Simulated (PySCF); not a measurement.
# C3H7FSi at 3 levels of theory: results, times and hardware

C3H7FSi (SMILES FC1C[SiH2]C1) has 12 atoms, and is taken here as neutral and with spin multiplicity 1. A TDDFT calculation at the PBE0/def2-SVPD level (163 basis functions) took 14 s in PySCF, on 1 thread of an Arm Neoverse V1.

Neighbour distances include: Si–C 1.91 Å, C–F 1.38 Å, C–C 1.53 Å, Si–H 1.46 Å. TDDFT calculations with polarisability, computed with PySCF 2.14.0 (with in-house routines). Settings: density fitting. Hardware for each run: 1 thread of an Arm Neoverse V1.

| Method | Basis | Lowest singlet excitation (eV) | HOMO–LUMO gap (eV) | Wall time | Notes |
| --- | --- | --- | --- | --- | --- |
| B97-D | def2-TZVP (203 functions) | 6.47 | 6.40 | 26 s | 3 singlets and 5 triplets |
| KT2 | pcSseg-0 (63 functions) | 6.68 | 6.62 | 6.0 s | 3 singlets and 5 triplets |
| PBE0 | def2-SVPD (163 functions) | 7.22 | 8.44 | 14 s | 6 singlets and 2 triplets |

No ratio to B97-D/def2-TZVP is drawn for PBE0/def2-SVPD, since the runs differ in settings.

Times are wall-clock times, each measured once on a host shared with other jobs, which makes it rough. The results hold for the settings shown, and need not be converged.
